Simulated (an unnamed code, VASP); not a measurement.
# The cost of calculations on BiPO4

The system is a crystal of composition BiPO4. A relaxation of cell and atoms at the r²SCAN+rVV10 level (6 atoms, 6×6×6 k mesh) needed 7.5 min in the unnamed code, on 2 threads of an Intel Xeon Platinum 8259CL (Cascade Lake).

Starting cell: 6 atoms, space group I-4, edges of 5.647 Å, angles of 120.7°, 120.7° and 88.8°, 20.99 Å³ per atom. Relaxation of cell and atoms, run with the unnamed code. Settings: plane waves to 500 eV with PAW; a 6×6×6 k mesh; no spin polarisation. r²SCAN+rVV10 took 7.5 min on 2 threads of an Intel Xeon Platinum 8259CL (Cascade Lake). Result: relaxed volume 11.81 Å³/atom, gap 3.79 eV.

The cell is the same as at the start above. Single point with forces and stress, run with VASP 6.6.1. Settings: plane waves to 600 eV with PAW (Bi_d, O, P); a 6×6×6 k mesh; no spin polarisation. PBEsol result: gap 3.76 eV, pressure −0.1 GPa.

The r²SCAN+rVV10 run was launched with `dft run input.yaml --threads 2 --pin off --max-ram 2211MiB --backend cpu --events-out ev --progress --plain --runs-dir out`.

Times are wall-clock times, each measured once on a host shared with other jobs, which makes it rough. The times of the unnamed code are those of a development build of December 2026. Gaps are read on the k mesh, which can miss the band edges. The results hold for the settings shown, and need not be converged.
